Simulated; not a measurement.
# What PBE and r²SCAN cost for Cu2ZnSiTe4

The system is a crystal of composition Cu2ZnSiTe4. A run at the r²SCAN level (8 atoms, 6×6×6 k mesh) finished in 83 s, on 2 threads of an Arm Neoverse V1. Every run below took under five minutes.

Cell: 8 atoms, space group I-4, edges of 7.290 Å, angles of 131.5°, 131.5° and 71°, 26.58 Å³ per atom. Single points with forces, stress and bands on a path, computed with an electronic-structure code. Settings: a 6×6×6 k mesh; no spin polarisation. Each one ran with 2 threads of an Arm Neoverse V1.
- PBE (plane waves to 420 eV with PAW): 44 s; gap 0.50 eV, pressure 1.6 GPa, largest force 0.066 eV/Å
- r²SCAN (plane waves to 500 eV with PAW): 83 s; gap 0.73 eV, pressure 0.0 GPa, largest force 0.002 eV/Å

No ratio is drawn from the two times, since the runs differ in settings.

Starting cell: 8 atoms, space group I-4, edges of 7.235 Å, angles of 131.6°, 131.6° and 70.9°, 25.96 Å³ per atom. Relaxation of cell and atoms, run with an electronic-structure code. Further output: fields on a grid. Settings: plane waves to 500 eV with PAW; a 6×6×6 k mesh; no spin polarisation. r²SCAN+rVV10 took 2.3 min on 4 threads of an Arm Neoverse V2. Result: relaxed volume 26.17 Å³/atom, gap 0.73 eV.

The r²SCAN run was launched with `dft run input.yaml --threads 2 --pin off --max-ram 3686MiB --backend cpu --events-out ev --progress --plain --runs-dir out`.

Times are wall-clock times, each measured once on a host shared with other jobs, which makes it rough. The times of the program are those of a development build of December 2026. Gaps are read on the k mesh, which can miss the band edges. Results belong to these settings; their convergence is not shown here.
